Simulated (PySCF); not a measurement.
# Timings for C7H11F2: CAM-B3LYP and PBE0

C7H11F2 (SMILES C[C+](C)C1CC1C(F)F) has 20 atoms, and is taken here with a charge of +1 and with spin multiplicity 1. An NMR calculation at the PBE0/pcSseg-1 level (208 basis functions) needed 38 s in PySCF, on 1 thread of an Arm Neoverse V1. Every run below took under a minute.

Neighbour distances: C–F 1.34 to 1.36 Å, C–C 1.42 to 1.56 Å, C–H 1.08 to 1.10 Å. NMR calculations, run with PySCF 2.14.0 (with in-house routines). Settings: pcSseg-1 (208 functions); density fitting. Hardware for each run: 1 thread of an Arm Neoverse V1.

| Method | Mean C shielding (ppm) | Mean H shielding (ppm) | HOMO–LUMO gap (eV) | Wall time |
| --- | --- | --- | --- | --- |
| CAM-B3LYP | 82.4 | 27.81 | 8.45 | 52 s |
| PBE0 | 85.3 | 27.68 | 5.90 | 38 s |

Times are wall-clock times, each measured once on a shared host, where other jobs can slow it. Results belong to these settings; their convergence is not shown here.
